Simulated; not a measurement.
# CH2AlFO at 2 levels of theory: results, times and hardware

CH2AlFO has 6 atoms, and is taken here as neutral and with spin multiplicity 1. A run at the r²SCAN-D4/def2-SVP level (70 basis functions) took 1.9 s, on 2 threads of an Intel Xeon at 2.5 GHz (Skylake/Cascade Lake).

Neighbour distances include: Al–F 1.64 Å, Al–O 1.97 Å, Al–C 2.31 Å, C–O 1.14 Å. Single points, computed with an electronic-structure code. Hardware for each run: 2 threads of an Intel Xeon at 2.5 GHz (Skylake/Cascade Lake).

| Method | Basis | Energy (hartree) | Wall time | Notes |
| --- | --- | --- | --- | --- |
| r²SCAN-D4 | def2-SVP (70 functions) | −456.43723 | 1.9 s | no search from other starts |
| HF | STO-3G (26 functions) | −449.43787 | 0.31 s |  |

No cost ratio is given, since the runs differ in settings.

The r²SCAN-D4/def2-SVP run was launched with `dft run input.yaml --threads 2 --pin off --max-ram 4350MiB --events-out events.jsonl --progress --plain --runs-dir runs`.

Times are wall-clock times, each measured once on a host shared with other jobs, which makes it rough. The times of the program are those of a development build of December 2026. Unless noted, its times include a search for a lower state from other starts. The results hold for the settings shown, and need not be converged.
